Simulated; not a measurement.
# How long does r²SCAN take for Si3NH4?

Si3NH4 (SMILES [SiH]N=[Si][SiH3]) has 8 atoms, and is taken here as neutral and with spin multiplicity 2. A run at the r²SCAN-D4/def2-SVP level (88 basis functions) took 1.8 s, on 2 threads of an Intel Xeon 6975P-C (Granite Rapids). Every run below took under ten seconds.

Neighbour distances: Si–Si 2.29 Å, Si–N 1.65 to 1.67 Å, Si–H 1.47 to 1.48 Å. Single points, computed with an electronic-structure code. Settings: unrestricted. Each one ran with 2 threads of an Intel Xeon 6975P-C (Granite Rapids).

| Method | Basis | Energy (hartree) | Wall time | Notes |
| --- | --- | --- | --- | --- |
| r²SCAN-D4 | def2-SVP (88 functions) | −925.11359 | 1.8 s | no search from other starts |
| HF | STO-3G (36 functions) | −912.78380 | 0.44 s |  |

No cost ratio is given, since the runs differ in settings.

The r²SCAN-D4/def2-SVP run was launched with `dft run input.yaml --threads 2 --pin off --max-ram 4350MiB --events-out events.jsonl --progress --plain --runs-dir runs`.

Each time is the wall time of a single run on a host shared with other jobs, which makes it rough. The program was a development build of December 2026, and later builds may differ in speed. Unless noted, its times include a search for a lower state from other starts. The results hold for the settings shown, and need not be converged.
